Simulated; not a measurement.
# Timings for C5H6N2S2: r²SCAN, CCSD(T) and more

C5H6N2S2 (SMILES CC(=S)c1nsnc1C) has 15 atoms, and is taken here as neutral and with spin multiplicity 1. A run at the CCSD(T)/def2-SVP level (164 basis functions) needed 18 s, on 4 threads of an AMD EPYC 9R45 (Zen 5). Every run below took under a minute.

Neighbour distances include: N–S 1.64 to 1.66 Å, C–S 1.64 Å, C–N 1.32 to 1.33 Å, C–C 1.47 to 1.51 Å. Single points, computed with an electronic-structure code. Hardware for each run: 4 threads of an AMD EPYC 9R45 (Zen 5).

| Method | Basis | Energy (hartree) | Correlation energy (hartree) | Wall time | Notes |
| --- | --- | --- | --- | --- | --- |
| MP2 | def2-TZVPP (385 functions) | −1098.45088 | −1.56473 | 8.4 s | 17 frozen orbitals |
| CCSD(T) | def2-SVP (164 functions) | −1097.63472 | −1.37469 | 18 s | 17 frozen orbitals |

No ratio is drawn from the two times, since the runs differ in settings.

Another geometry was used too. Neighbour distances include: N–S 1.60 to 1.62 Å, C–S 1.64 Å, C–N 1.31 to 1.33 Å, C–C 1.44 to 1.49 Å. Single point, run with an electronic-structure code. Settings: def2-SVP (164 functions); no search from other starts. r²SCAN-D4 took 0.86 s on 4 threads of an AMD EPYC 9R45 (Zen 5). Result: energy −1099.31388 hartree.

The CCSD(T)/def2-SVP run was launched with `dft run input.yaml --threads 4 --pin off --max-ram 7830MiB --events-out events.jsonl --progress --plain --runs-dir runs`.

Times are wall-clock times, each measured once on a host shared with other jobs, which makes it rough. The times of the program are those of a development build of December 2026. Unless noted, its times include a search for a lower state from other starts. The results hold for the settings shown, and need not be converged.
